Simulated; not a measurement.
# The cost of calculations on C3H9GeNO2

C3H9GeNO2 (SMILES C[O][GeH2][CH2]C(N)=O) has 16 atoms, and is taken here as neutral and with spin multiplicity 1. A run at the CCSD(T)/def2-SVP level (161 basis functions) needed 53 s, on 4 threads of an Arm Neoverse V2.

Neighbour distances include: Ge–O 1.80 Å, Ge–C 1.95 Å, C–O 1.21 to 1.40 Å, C–N 1.36 Å. Single points, computed with an electronic-structure code. Hardware for each run: 4 threads of an Arm Neoverse V2.

| Method | Basis | Energy (hartree) | Correlation energy (hartree) | Wall time | Notes |
| --- | --- | --- | --- | --- | --- |
| MP2 | def2-TZVPP (360 functions) | −2399.99452 | −1.44137 | 9.3 s | 15 frozen orbitals |
| CCSD(T) | def2-SVP (161 functions) | −2399.17177 | −1.26357 | 53 s | 15 frozen orbitals |

No cost ratio is given, since the runs differ in settings.

Another geometry was used too. Neighbour distances include: Ge–O 1.75 Å, Ge–C 2.00 Å, C–O 1.22 to 1.41 Å, C–N 1.35 Å. Single point, run with an electronic-structure code. Settings: def2-SVP (161 functions); no search from other starts. r²SCAN-D4 took 1.9 s on 4 threads of an Arm Neoverse V2. Result: energy −2401.27473 hartree.

The CCSD(T)/def2-SVP run was launched with `dft run input.yaml --threads 4 --pin off --max-ram 7830MiB --events-out events.jsonl --progress --plain --runs-dir runs`.

Each time is the wall time of a single run on a host shared with other jobs, which makes it rough. The program was a development build of December 2026, and later builds may differ in speed. Unless noted, its times include a search for a lower state from other starts. The results hold for the settings shown, and need not be converged.
